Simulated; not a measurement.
# C5H11Na at 2 levels of theory: results, times and hardware

C5H11Na (SMILES CCCC[CH2][Na]) has 17 atoms, and is taken here as neutral and with spin multiplicity 1. A run at the r²SCAN-D4/def2-SVP level (140 basis functions) needed 3.3 s, on 2 threads of an Arm Neoverse V2. Every run below took under ten seconds.

Neighbour distances: Na–C 2.33 Å, C–C 1.52 to 1.53 Å, C–H 1.09 to 1.10 Å. Single points, computed with an electronic-structure code. Each one ran with 2 threads of an Arm Neoverse V2.

| Method | Basis | Energy (hartree) | Wall time | Notes |
| --- | --- | --- | --- | --- |
| r²SCAN-D4 | def2-SVP (140 functions) | −359.04667 | 3.3 s | no search from other starts |
| HF | STO-3G (45 functions) | −353.24442 | 0.20 s |  |

No cost ratio is given, since the runs differ in settings.

The r²SCAN-D4/def2-SVP run was launched with `dft run input.yaml --threads 2 --pin off --max-ram 4350MiB --events-out events.jsonl --progress --plain --runs-dir runs`.

Each time is the wall time of a single run on a shared host, where other jobs can slow it. The program was a development build of December 2026, and later builds may differ in speed. Unless noted, its times include a search for a lower state from other starts. The results hold for the settings shown, and need not be converged.
